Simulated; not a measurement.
# Timings for C4H8Si: PBE, B3LYP and more

C4H8Si (SMILES C1=CC[SiH2]C1) has 13 atoms, and is taken here as neutral and with spin multiplicity 1. A geometry optimisation at the B3LYP-D4/def2-TZVPP level (278 basis functions) finished in 41 s, on 4 threads of an Intel Xeon Platinum 8375C (Ice Lake). Every run below took under a minute.

Neighbour distances at the start: Si–C 1.92 Å, C–C 1.35 to 1.51 Å, Si–H 1.51 Å, C–H 1.10 to 1.11 Å. Geometry optimisations, computed with an electronic-structure code.

| Method | Basis | Energy (hartree) | Dipole (D) | Wall time | Hardware |
| --- | --- | --- | --- | --- | --- |
| PBE-D4 | def2-SVP (114 functions) | −446.14964 | 0.38 | 4.0 s | 4 threads, Intel Xeon Platinum 8488C (Sapphire Rapids) |
| r²SCAN-D4 | def2-TZVPP (278 functions) | −446.66077 | 0.44 | 35 s | 4 threads, Intel Xeon Platinum 8375C (Ice Lake) |
| HF | 6-31G* (95 functions) | −445.02884 | 0.32 | 4.8 s | 4 threads, Intel Xeon Platinum 8488C (Sapphire Rapids) |
| B3LYP-D4 | def2-TZVPP (278 functions) | −446.82968 | 0.38 | 41 s | 4 threads, Intel Xeon Platinum 8375C (Ice Lake) |
| PBE0-D4 | def2-TZVPP (278 functions) | −446.47686 | 0.44 | 27 s | 4 threads, Arm Neoverse V2 |

No ratio to PBE-D4/def2-SVP is drawn for r²SCAN-D4/def2-TZVPP, B3LYP-D4/def2-TZVPP or PBE0-D4/def2-TZVPP, since the runs differ in hardware and settings.

The B3LYP-D4/def2-TZVPP run was launched with `dft run input.yaml --threads 4 --pin off --max-ram 10240MiB --backend cpu --events-out ev --progress --plain --runs-dir out`.

Each time is the wall time of a single run on a shared host, where other jobs can slow it. The program was a development build of December 2026, and later builds may differ in speed. Unless noted, its times include a search for a lower state from other starts. Results belong to these settings; their convergence is not shown here.
